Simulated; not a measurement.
# The cost of calculations on AuTl2

The system is a periodic cell of composition AuTl2. A run at the r²SCAN level (3 atoms, 12×12×12 k mesh) needed 21 s, on 1 thread of an Intel Xeon 6975P-C (Granite Rapids). Every run below took under a minute.

Cell: 3 atoms, edges of 4.974 Å, angles of 60.1°, 29.07 Å³ per atom. Single points with forces and stress, computed with an electronic-structure code. Settings: a 12×12×12 k mesh; no spin polarisation. Each one ran with 1 thread of an Intel Xeon 6975P-C (Granite Rapids).
- PBE (plane waves to 420 eV with PAW; also bands on a path, DOS, Bader charges, populations and fields on a grid): 40 s; no gap, pressure 0.0 GPa
- r²SCAN (plane waves to 500 eV with PAW): 21 s; no gap, pressure −1.7 GPa

No ratio is drawn from the two times, since the runs differ in settings.

The r²SCAN run was launched with `dft run input.yaml --threads 1 --pin off --max-ram 2560MiB --backend cpu --events-out ev --progress --plain --runs-dir out`.

Each time is the wall time of a single run on a shared host, where other jobs can slow it. The times of the program are those of a development build of December 2026. The results hold for the settings shown, and need not be converged.
